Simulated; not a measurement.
# What PBEsol and HSE06 cost for GaGe62

The system is a supercell of composition GaGe62. A run at the HSE06 level (63 atoms, 1×1×1 shifted k mesh) needed 3.0 min, on one NVIDIA H100 GPU and 4 threads of an AMD EPYC 7R13 (Zen 3).

Cell: 63 atoms, edges of 11.351 Å, angles of 90°, 23.22 Å³ per atom. Single point with forces, populations and analysis of states, run with an electronic-structure code. Settings: plane waves to 420 eV with PAW; a 1×1×1 shifted k mesh; spin-polarised; symmetry off. HSE06 took 3.0 min on one NVIDIA H100 GPU and 4 threads of an AMD EPYC 7R13 (Zen 3). Result: largest force 0.327 eV/Å.

At one k point in this cell, the results of HSE06 may be off.

Starting cell: 63 atoms, edges of 11.351 Å, angles of 90°, 23.22 Å³ per atom. Its atoms' positions may differ from those above. Relaxation of the atoms, computed with an electronic-structure code. Further output: populations. Settings: plane waves to 420 eV with PAW; a 1×1×1 shifted k mesh; spin-polarised; symmetry off. PBEsol took 54 s on one NVIDIA H100 GPU and 4 threads of an AMD EPYC 7R13 (Zen 3). Result: gap 0.08 eV, net moment 0.96 μB.

The HSE06 run was launched with `dft run in.yaml --threads 4 --pin off --max-ram 42750MiB --runs-dir r --events-out ev --progress --plain --backend cuda --devices 0, --max-vram 37GiB`.

Times are wall-clock times, each measured once on a shared host, where other jobs can slow it. Other jobs may have used the GPU too. The program was a development build of December 2026, and later builds may differ in speed. With spin, its times can include a search for a lower state. Gaps lie between the cell's highest filled and lowest empty level on the k mesh. The results hold for the settings shown, and need not be converged.
